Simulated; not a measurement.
# Timings for CH4O3: r²SCAN and PBE0

CH4O3 (SMILES OC(O)O) has 8 atoms, and is taken here as neutral and with spin multiplicity 3, which need not be its ground state. A run at the PBE0/def2-TZVPD level (193 basis functions) took 56 s, on 1 thread of an Intel Xeon at 2.5 GHz (Skylake/Cascade Lake). Every run below took under a minute.

Neighbour distances: C–O 1.40 to 1.42 Å, O–H 0.98 Å, C–H 1.11 Å. Single point, run with an electronic-structure code. Settings: def2-TZVPD (193 functions); unrestricted. PBE0 took 56 s on 1 thread of an Intel Xeon at 2.5 GHz (Skylake/Cascade Lake). Result: energy −265.75425 hartree.

Another geometry was used too. Neighbour distances: C–O 1.37 to 1.40 Å, O–H 0.96 to 0.97 Å, C–H 1.10 Å. Single point, computed with an electronic-structure code. Settings: def2-SVP (76 functions); unrestricted; no search from other starts. r²SCAN-D4 took 6.6 s on 1 thread of an Intel Xeon at 2.5 GHz (Skylake/Cascade Lake). Result: energy −265.56545 hartree.

The PBE0/def2-TZVPD run was launched with `dft run input.yaml --threads 1 --pin off --max-ram 2610MiB --events-out events.jsonl --progress --plain --runs-dir runs`.

Times are wall-clock times, each measured once on a shared host, where other jobs can slow it. The times of the program are those of a development build of December 2026. Unless noted, its times include a search for a lower state from other starts. The results hold for the settings shown, and need not be converged.
